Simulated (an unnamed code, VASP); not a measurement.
# What HSE06 cost for Cs3TiF7

The system is a periodic cell of composition Cs3TiF7. A run at the HSE06 level (22 atoms, 2×2×4 k mesh) finished in 4.0 min in the unnamed code, on 6 threads of an Intel Xeon 6975P-C (Granite Rapids).

Cell: 22 atoms, space group P4/mbm, edges of 8.415, 8.415 and 6.306 Å, angles of 90°, 20.30 Å³ per atom. Single points with forces, stress, DOS, Bader charges, populations and fields on a grid, run with the unnamed code. Settings: no spin polarisation. Each run used 6 threads of an Intel Xeon 6975P-C (Granite Rapids).
- r²SCAN (plane waves to 500 eV with PAW (an earlier set); 4×4×6 mesh; also bands on a path): 56 s; gap 3.61 eV, pressure 0.0 GPa, largest force 0.005 eV/Å
- HSE06 (plane waves to 420 eV with PAW (an earlier set); 2×2×4 mesh; also bands on a path): 4.0 min; gap 5.17 eV, pressure 0.4 GPa, largest force 0.234 eV/Å
- PBE0 (plane waves to 420 eV with PAW (an earlier set); 2×2×4 mesh): 98 s; gap 5.96 eV, pressure 0.3 GPa, largest force 0.239 eV/Å

No ratio to r²SCAN is drawn for HSE06 or PBE0, since the runs differ in settings.

Starting cell: 22 atoms, space group P4/mbm, edges of 8.473, 8.473 and 6.313 Å, angles of 90°, 20.60 Å³ per atom. Relaxation of cell and atoms, run with the unnamed code. Settings: plane waves to 500 eV with PAW (an earlier set); a 4×4×4 k mesh; no spin polarisation. r²SCAN took 52 s on 6 threads of an Intel Xeon 6975P-C (Granite Rapids). Result: relaxed volume 20.30 Å³/atom, gap 3.61 eV.

The cell is the same as at the start just above. Single point with forces, stress and field gradients, computed with VASP 6.6.1. Settings: plane waves to 520 eV with PAW (Cs_sv, F, Ti_sv); a 3×3×4 k mesh; no spin polarisation; PBE+U (U = 2 eV on Ti) with 4 MPI ranks on an AMD EPYC 7R13 (Zen 3). Result: gap 2.97 eV, pressure 0.2 GPa, largest force 0.499 eV/Å.

The HSE06 run was launched with `dft run input.yaml --threads 6 --pin off --max-ram 14336MiB --backend cpu --events-out ev --progress --plain --runs-dir out`.

Times are wall-clock times, each measured once on a host shared with other jobs, which makes it rough. The times of the unnamed code are those of a development build of December 2026. Gaps are read on the k mesh, which can miss the band edges. The results hold for the settings shown, and need not be converged.
